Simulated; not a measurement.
Si3H8S: results and run times by method

Si3H8S has 12 atoms, and is taken here as neutral and with spin multiplicity 1. A run at the CCSD(T)/def2-TZVPP level (280 basis functions) took 2.1 min, on 4 threads of an Intel Xeon at 2.7 GHz.

Neighbour distances: Si–S 2.04 Å, Si–Si 2.35 to 2.59 Å, Si–H 1.48 to 1.62 Å. The geometry comes from a search for a transition state. Single points, run with an electronic-structure code. Each run used 4 threads of an Intel Xeon at 2.7 GHz.

Method     Basis                       Energy (hartree)  Correlation energy (hartree)  HOMO–LUMO gap (eV)  Wall time  Notes
BLYP-D4    def2-TZVPP (280 functions)  −1271.45717       –                             –                   3.0 s
PBE-D4     def2-TZVPP (280 functions)  −1270.84248       –                             –                   3.3 s
B97M-V     def2-TZVPP (280 functions)  −1271.14182       –                             –                   8.5 s
r²SCAN-D4  def2-TZVPP (280 functions)  −1271.35657       –                             –                   5.0 s
HF         STO-3G (44 functions)       −1254.45588       –                             –                   0.40 s
B3LYP-D4   def2-TZVPP (280 functions)  −1271.56530       –                             –                   4.7 s
PBE0-D4    def2-TZVPP (280 functions)  −1270.96003       –                             4.43                4.9 s
ωB97M-V    def2-TZVPP (280 functions)  −1271.34050       –                             –                   11 s
PBE-QIDH   def2-TZVPP (280 functions)  −1270.60224       –                             –                   9.6 s      20 frozen orbitals
MP2        def2-QZVPP (520 functions)  −1269.61339       −0.62943                      –                   43 s       20 frozen orbitals
RPA@PBE    def2-TZVPP (280 functions)  −1269.98387       −1.10880                      –                   8.0 s      20 frozen orbitals
CCSD(T)    def2-TZVPP (280 functions)  −1269.63174       −0.68629                      –                   2.1 min    20 frozen orbitals

At the same numerical settings on the same kind of machine, PBE-QIDH/def2-TZVPP took about 2.9 times as long as PBE-D4/def2-TZVPP, RPA@PBE/def2-TZVPP about 2.5 times and CCSD(T)/def2-TZVPP about 38 times. No ratio to PBE-D4/def2-TZVPP is drawn for MP2/def2-QZVPP, since the runs differ in settings.

The CCSD(T)/def2-TZVPP run was launched with:
    dft run in.yaml --threads 4 --pin off --events-out ev --progress --plain --max-ram 9574MiB

Times are wall-clock times, each measured once on a shared host, where other jobs can slow it. The program was a development build of December 2026, and later builds may differ in speed. Unless noted, its times include a search for a lower state from other starts. The results hold for the settings shown, and need not be converged.
